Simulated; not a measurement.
# What LDA and CCSD(T) cost for CH5BO2S2

CH5BO2S2 (SMILES CSSB(O)O) has 11 atoms, and is taken here as neutral and with spin multiplicity 1. A run at the CCSD(T)/def2-TZVPP level (278 basis functions) needed 5.8 min, on 4 threads of an Arm Neoverse V1.

Neighbour distances include: S–S 2.05 Å, C–S 1.80 Å, B–S 1.85 Å, B–O 1.35 to 1.36 Å. Single points, run with an electronic-structure code. Hardware for each run: 4 threads of an Arm Neoverse V1.

| Method | Basis | Energy (hartree) | Correlation energy (hartree) | HOMO–LUMO gap (eV) | Dipole (D) | Wall time | Notes |
| --- | --- | --- | --- | --- | --- | --- | --- |
| LDA | def2-TZVPP (278 functions) | −1008.60627 | – | 4.12 | – | 1.8 s |  |
| revPBE-D4 | def2-TZVPP (278 functions) | −1012.88072 | – | 4.26 | – | 2.9 s |  |
| B97M-V | def2-TZVPP (278 functions) | −1012.82978 | – | 4.84 | – | 14 s |  |
| r²SCAN-D4 | def2-TZVPP (278 functions) | −1012.90266 | – | 4.66 | 2.26 | 7.5 s | also forces |
| CAM-B3LYP-D4 | def2-TZVPP (278 functions) | −1013.00834 | – | 8.90 | – | 5.5 s |  |
| HSE06-D4 | def2-TZVPP (278 functions) | −1012.53005 | – | 5.66 | – | 5.5 s |  |
| PBE0-D4 | def2-TZVPP (278 functions) | −1012.55586 | – | 6.44 | – | 4.8 s |  |
| PBE-QIDH | def2-TZVPP (278 functions) | −1012.34658 | – | – | – | 8.5 s | 14 frozen orbitals |
| MP2 | def2-QZVPP (518 functions) | −1011.73834 | −1.18947 | – | – | 34 s | 14 frozen orbitals |
| RPA@PBE | def2-TZVPP (278 functions) | −1012.20596 | −1.76269 | – | – | 8.0 s | 14 frozen orbitals |
| CCSD(T) | def2-TZVPP (278 functions) | −1011.70985 | −1.19358 | – | – | 5.8 min | 14 frozen orbitals |

On like hardware and at like settings, PBE-QIDH/def2-TZVPP took about 4.9 times as long as LDA/def2-TZVPP, RPA@PBE/def2-TZVPP about 4.6 times and CCSD(T)/def2-TZVPP about 200 times. No ratio to LDA/def2-TZVPP is drawn for r²SCAN-D4/def2-TZVPP or MP2/def2-QZVPP, since the runs differ in settings.

The CCSD(T)/def2-TZVPP run was launched with `dft run in.yaml --threads 4 --pin off --events-out ev --progress --plain --max-ram 10444MiB`.

Times are wall-clock times, each measured once on a shared host, where other jobs can slow it. The program was a development build of December 2026, and later builds may differ in speed. Unless noted, its times include a search for a lower state from other starts. The results hold for the settings shown, and need not be converged.
